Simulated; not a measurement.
# What HF and r²SCAN cost for CHOSSn

CHOSSn (SMILES O[C]1=[Sn][S]1) has 5 atoms, and is taken here as neutral and with spin multiplicity 2. A run at the r²SCAN-D4/def2-SVP level (77 basis functions) took 9.9 s, on 1 thread of an AMD EPYC (Zen 3).

Neighbour distances include: Sn–S 2.54 Å, Sn–C 2.10 Å, C–S 1.74 Å, C–O 1.31 Å. Single points, computed with an electronic-structure code. Settings: unrestricted. Hardware for each run: 1 thread of an AMD EPYC (Zen 3).

| Method | Basis | Energy (hartree) | Wall time | Notes |
| --- | --- | --- | --- | --- |
| r²SCAN-D4 | def2-SVP (77 functions) | −726.17708 | 9.9 s | no search from other starts; core potential |
| HF | STO-3G (47 functions) | −6468.22684 | 11 s |  |

No ratio is drawn from the two times, since the runs differ in settings.

The r²SCAN-D4/def2-SVP run was launched with `dft run input.yaml --threads 1 --pin off --max-ram 2610MiB --events-out events.jsonl --progress --plain --runs-dir runs`.

Each time is the wall time of a single run on a shared host, where other jobs can slow it. The program was a development build of December 2026, and later builds may differ in speed. Unless noted, its times include a search for a lower state from other starts. Results belong to these settings; their convergence is not shown here.
